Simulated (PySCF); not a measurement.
# C6H15BSi: results and run times by method

C6H15BSi (SMILES [SiH3]CC1CBCCC1) has 23 atoms, and is taken here as neutral and with spin multiplicity 1. An NMR calculation at the PBE0/pcSseg-1 level (218 basis functions) took 2.0 min in PySCF, on 1 thread of an Intel Xeon at 2.5 GHz. Every run below took under five minutes.

Neighbour distances include: Si–C 1.89 Å, C–C 1.52 to 1.53 Å, B–C 1.56 to 1.57 Å, Si–H 1.50 Å. NMR calculations, run with PySCF 2.14.0 (with in-house routines). Settings: pcSseg-1 (218 functions); density fitting. Hardware for each run: 1 thread of an Intel Xeon at 2.5 GHz.
- PBE0 (also field gradients): 2.0 min; mean C shielding 152.7 ppm, mean H shielding 29.06 ppm, HOMO–LUMO gap 7.17 eV
- mPW1PW91: 87 s; mean C shielding 152.2 ppm, mean H shielding 29.13 ppm, HOMO–LUMO gap 7.22 eV

No ratio is drawn from the two times, since the runs differ in settings.

Times are wall-clock times, each measured once on a shared host, where other jobs can slow it. The results hold for the settings shown, and need not be converged.
